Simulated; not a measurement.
# What BLYP and CCSD(T) cost for CHBOS2

CHBOS2 has 6 atoms, and is taken here as neutral and with spin multiplicity 1. A run at the CCSD(T)/def2-TZVPP level (191 basis functions) needed 21 s, on 2 threads of an AMD EPYC 9B45 (Zen 5). Every run below took under a minute.

Neighbour distances: B–S 1.72 to 1.79 Å, C–O 1.14 Å, B–C 1.52 Å, S–H 1.34 Å. Single points, run with an electronic-structure code. Each one ran with 2 threads of an AMD EPYC 9B45 (Zen 5).

| Method | Basis | Energy (hartree) | Correlation energy (hartree) | HOMO–LUMO gap (eV) | Dipole (D) | Wall time | Notes |
| --- | --- | --- | --- | --- | --- | --- | --- |
| BLYP-D4 | def2-TZVPP (191 functions) | −935.27042 | – | 2.17 | – | 0.90 s |  |
| revPBE-D4 | def2-TZVPP (191 functions) | −935.12367 | – | 2.21 | – | 0.85 s |  |
| B97M-V | def2-TZVPP (191 functions) | −935.07077 | – | 2.57 | – | 2.8 s |  |
| r²SCAN-D4 | def2-TZVPP (191 functions) | −935.15705 | – | 2.47 | 2.48 | 2.0 s | also forces |
| BHLYP-D4 | def2-TZVPP (191 functions) | −935.19851 | – | 5.97 | – | 1.4 s |  |
| HSE06-D4 | def2-TZVPP (191 functions) | −934.82352 | – | 3.30 | – | 1.5 s |  |
| PBE0-D4 | def2-TZVPP (191 functions) | −934.84473 | – | 4.06 | – | 1.3 s |  |
| B2PLYP | def2-TZVPP (191 functions) | −934.92438 | – | – | – | 2.4 s | 13 frozen orbitals |
| MP2 | def2-QZVPP (341 functions) | −934.07085 | −0.88690 | – | – | 7.0 s | 13 frozen orbitals |
| RPA@PBE | def2-TZVPP (191 functions) | −934.40369 | −1.31301 | – | – | 1.9 s | 13 frozen orbitals |
| CCSD(T) | def2-TZVPP (191 functions) | −934.05013 | −0.89387 | – | – | 21 s | 13 frozen orbitals |

At the same numerical settings on the same kind of machine, B2PLYP/def2-TZVPP took about 0.86 times as long as B97M-V/def2-TZVPP, RPA@PBE/def2-TZVPP about 0.68 times and CCSD(T)/def2-TZVPP about 7.3 times. A ratio under one can come from fewer iterations or a quieter host. No ratio to B97M-V/def2-TZVPP is drawn for MP2/def2-QZVPP, since the runs differ in settings.

The CCSD(T)/def2-TZVPP run was launched with `dft run in.yaml --threads 2 --pin off --events-out ev --progress --plain --max-ram 4352MiB`.

Each time is the wall time of a single run on a host shared with other jobs, which makes it rough. The times of the program are those of a development build of December 2026. Unless noted, its times include a search for a lower state from other starts. Results belong to these settings; their convergence is not shown here.
